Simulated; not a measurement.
# How long does r²SCAN take for WMo14?

The system is a supercell of composition WMo14. A run at the r²SCAN level (15 atoms, 3×3×3 k mesh) finished in 13 s, on 8 threads of an AMD EPYC 7R43 (Zen 3). Every run below took under a minute.

Cell: 15 atoms, edges of 6.323 Å, angles of 90°, 16.85 Å³ per atom. Single points with forces, computed with an electronic-structure code. Settings: a 3×3×3 k mesh; no spin polarisation. Each one ran with 8 threads of an AMD EPYC 7R43 (Zen 3).

| Method | Basis | Gap (eV) | Largest force (eV/Å) | Wall time |
| --- | --- | --- | --- | --- |
| LDA | PAW (an earlier set), 420 eV | 0.08 | 0.219 | 6.5 s |
| PBEsol | PAW (an earlier set), 420 eV | 0.10 | 0.136 | 6.7 s |
| r²SCAN | PAW (an earlier set), 500 eV | 0.13 | 0.125 | 13 s |

No ratio to LDA is drawn for r²SCAN, since the runs differ in settings.

The r²SCAN run was launched with `dft run input.yaml --threads 8 --pin off --max-ram 18841MiB --backend cpu --events-out ev --progress --plain --runs-dir out`.

Times are wall-clock times, each measured once on a shared host, where other jobs can slow it. The times of the program are those of a development build of December 2026. Gaps lie between the cell's highest filled and lowest empty level on the k mesh. Results belong to these settings; their convergence is not shown here.
